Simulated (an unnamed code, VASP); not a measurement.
# How long does r²SCAN take for RbNH2?

The system is a periodic cell of composition RbNH2. A relaxation of cell and atoms at the r²SCAN+rVV10 level (8 atoms, 6×6×6 k mesh) took 72 s in the unnamed code, on 4 threads of an Arm Neoverse V1.

Starting cell: 8 atoms, edges of 5.473, 5.473 and 4.763 Å, angles of 115.5°, 115.5° and 56.5°, 12.98 Å³ per atom. Relaxation of cell and atoms, run with the unnamed code. Further output: fields on a grid. Settings: plane waves to 500 eV with PAW; a 6×6×6 k mesh; no spin polarisation. r²SCAN+rVV10 took 72 s on 4 threads of an Arm Neoverse V1. Result: relaxed volume 12.88 Å³/atom, gap 3.11 eV.

The cell is the same as at the start above. Single point with forces and stress, computed with VASP 6.6.1. Settings: plane waves to 600 eV with PAW (H, N, Rb_sv); a 6×6×4 k mesh; no spin polarisation; PBEsol with 1 MPI rank on an Intel Xeon Platinum 8481C (Sapphire Rapids). Result: gap 2.38 eV, pressure 0.0 GPa, largest force 0.040 eV/Å.

A busy host probably lengthened the run of PBEsol.

The r²SCAN+rVV10 run was launched with `dft run input.yaml --threads 4 --pin off --max-ram 4608MiB --backend cpu --events-out ev --progress --plain --runs-dir out`.

Times are wall-clock times, each measured once on a shared host, where other jobs can slow it. The unnamed code was a development build of December 2026, and later builds may differ in speed. Gaps are read on the k mesh, which can miss the band edges. Results belong to these settings; their convergence is not shown here.
